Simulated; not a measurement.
# How long does full CI take for GaAlH2?

GaAlH2 has 4 atoms, and is taken here as neutral and with spin multiplicity 5, which need not be its ground state. A run at the full CI/6-31G level (46 basis functions) took 50 s, on one NVIDIA H100 GPU and 2 threads of an AMD EPYC 7R13 (Zen 3). Every run below took under a minute.

Neighbour distances: Ga–Al 2.48 Å, Ga–H 1.57 Å. Single points, computed with an electronic-structure code.

| Method | Basis | Energy (hartree) | Correlation energy (hartree) | Wall time | Hardware | Notes |
| --- | --- | --- | --- | --- | --- | --- |
| PBE | 6-31G (46 functions) | −2167.45230 | – | 3.2 s | 1 thread, AMD EPYC 7R13 (Zen 3) | unrestricted |
| r²SCAN | 6-31G (46 functions) | −2167.85277 | – | 4.5 s | 1 thread, AMD EPYC 7R13 (Zen 3) | unrestricted |
| HF | 6-31G (46 functions) | −2165.79987 | – | 1.4 s | 1 thread, AMD EPYC 7R13 (Zen 3) | unrestricted |
| B3LYP | 6-31G (46 functions) | −2167.95159 | – | 2.0 s | 1 thread, AMD EPYC 7R13 (Zen 3) | unrestricted |
| PBE0 | 6-31G (46 functions) | −2167.52382 | – | 1.8 s | 1 thread, AMD EPYC 7R13 (Zen 3) | unrestricted |
| ωB97M-V | 6-31G (46 functions) | −2167.73972 | – | 14 s | 1 thread, AMD EPYC 7R13 (Zen 3) | unrestricted |
| B2PLYP | 6-31G (46 functions) | −2167.33021 | – | 4.5 s | 1 thread, AMD EPYC 7R13 (Zen 3) | 19 frozen orbitals; unrestricted |
| RPA@PBE | 6-31G (46 functions) | −2165.89714 | −0.12661 | 5.5 s | 1 thread, AMD EPYC 7R13 (Zen 3) | 19 frozen orbitals; unrestricted |
| CCSD(T) | 6-31G (46 functions) | −2165.86054 | −0.06067 | 4.2 s | 1 thread, AMD EPYC 7R13 (Zen 3) | 19 frozen orbitals; unrestricted |
| CCSD(T) | cc-pVTZ (105 functions) | −2166.33154 | −0.11965 | 7.5 s | 1 × NVIDIA H100 + 2 threads, AMD EPYC 7R13 (Zen 3) | 19 frozen orbitals; unrestricted; also forces |
| CCSDT(Q) | 6-31G (46 functions) | −2165.86128 | −0.06139 | 8.5 s | 1 thread, AMD EPYC 7R13 (Zen 3) | 19 frozen orbitals; unrestricted |
| CCSDTQ | 6-31G (46 functions) | −2165.86129 | −0.06141 | 28 s | 1 × NVIDIA H100 + 2 threads, AMD EPYC 7R13 (Zen 3) | 19 frozen orbitals; unrestricted |
| full CI | 6-31G (46 functions) | −2165.86118 | – | 50 s | 1 × NVIDIA H100 + 2 threads, AMD EPYC 7R13 (Zen 3) | 19 frozen orbitals; restricted open-shell |

No ratio to PBE/6-31G is drawn for the higher levels, because of different hardware or settings or searches for a lower state. CCSDTQ/6-31G lies 0.75 millihartree below CCSD(T)/6-31G.

The full CI/6-31G run was launched with `dft run in.yaml --threads 2 --pin off --events-out ev --progress --plain --max-ram 24576MiB --backend cuda --devices 0, --max-vram 18GiB`.

Times are wall-clock times, each measured once on a shared host, where other jobs can slow it. Other jobs may have used the GPU too. The times of the program are those of a development build of December 2026. Unless noted, its times include a search for a lower state from other starts. Results belong to these settings; their convergence is not shown here.
